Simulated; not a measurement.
Timings for NaGaO2: PBE, HSE06 and more

The system is a crystal of composition NaGaO2. A run at the HSE06 level (4 atoms, 6×6×4 k mesh) needed 95 s, on 2 threads of an Arm Neoverse N1. Every run below took under five minutes.

Cell: 4 atoms, space group P4/mmm, edges of 3.093, 3.093 and 4.058 Å, angles of 90°, 9.70 Å³ per atom. Single points with forces and stress, run with an electronic-structure code. Settings: no spin polarisation.

Method  Basis        k mesh  Gap (eV)  Pressure (GPa)  Wall time  Hardware                          Notes
PBE     PAW, 420 eV  6×6×4   none      7.9             0.59 s     4 threads, AMD EPYC 7R43 (Zen 3)
r²SCAN  PAW, 500 eV  8×8×6   none      0.0             8.8 s      2 threads, Arm Neoverse N1        also bands on a path and fields on a grid
HSE06   PAW, 420 eV  6×6×4   0.88      −0.5            95 s       2 threads, Arm Neoverse N1        also bands on a path and fields on a grid
PBE0    PAW, 420 eV  6×6×4   1.54      −0.7            92 s       2 threads, Arm Neoverse N1        also bands on a path

No ratio to PBE is drawn for r²SCAN, HSE06 or PBE0, since the runs differ in hardware and settings. HSE06 gives a gap of 0.88 eV where PBE gives none.

The starting cell is the same as above. Relaxation of cell and atoms, computed with an electronic-structure code. Settings: plane waves to 420 eV with PAW; a 6×6×4 k mesh; no spin polarisation. HSE06 took 2.2 min on 2 threads of an Arm Neoverse N1. Result: relaxed volume 9.68 Å³/atom, gap 0.93 eV.

Starting cell: 4 atoms, space group P4/mmm, edges of 3.154, 3.154 and 4.118 Å, angles of 90°, 10.24 Å³ per atom. Relaxations of cell and atoms, computed with an electronic-structure code. Settings: an 8×8×6 k mesh; no spin polarisation. Each run used 2 threads of an Arm Neoverse N1.

Method  Basis        Relaxed volume (Å³/atom)  Gap (eV)  Wall time
PBEsol  PAW, 420 eV  9.80                      none      17 s
r²SCAN  PAW, 500 eV  9.70                      none      26 s

No cost ratio is given, since the runs differ in settings.

The HSE06 (single point) run was launched with:
    dft run input.yaml --threads 2 --pin off --max-ram 2211MiB --backend cpu --events-out ev --progress --plain --runs-dir out

Times are wall-clock times, each measured once on a shared host, where other jobs can slow it. The program was a development build of December 2026, and later builds may differ in speed. Gaps are read on the k mesh, which can miss the band edges. Results belong to these settings; their convergence is not shown here.
